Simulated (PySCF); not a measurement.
Timings for C6H13BO: KT2 and PBE0

C6H13BO (SMILES COCC1BCCC1) has 21 atoms, and is taken here as neutral and with spin multiplicity 1. An NMR calculation at the PBE0/pcSseg-1 level (201 basis functions) took 68 s in PySCF, on 1 thread of an Arm Neoverse N1.

Neighbour distances include: C–O 1.39 to 1.40 Å, C–C 1.51 to 1.54 Å, B–C 1.56 to 1.58 Å, C–H 1.10 to 1.11 Å. NMR calculations, computed with PySCF 2.14.0 (with in-house routines). Settings: pcSseg-1 (201 functions); density fitting. Each one ran with 1 thread of an Arm Neoverse N1.

Method  Mean C shielding (ppm)  Mean H shielding (ppm)  HOMO–LUMO gap (eV)  Wall time  Notes
KT2     135.4                   28.38                   4.30                86 s
PBE0    138.1                   28.54                   6.76                68 s       continuum solvent, cyclohexane

No cost ratio is given, since the runs differ in settings.

Each time is the wall time of a single run on a host shared with other jobs, which makes it rough. Results belong to these settings; their convergence is not shown here.
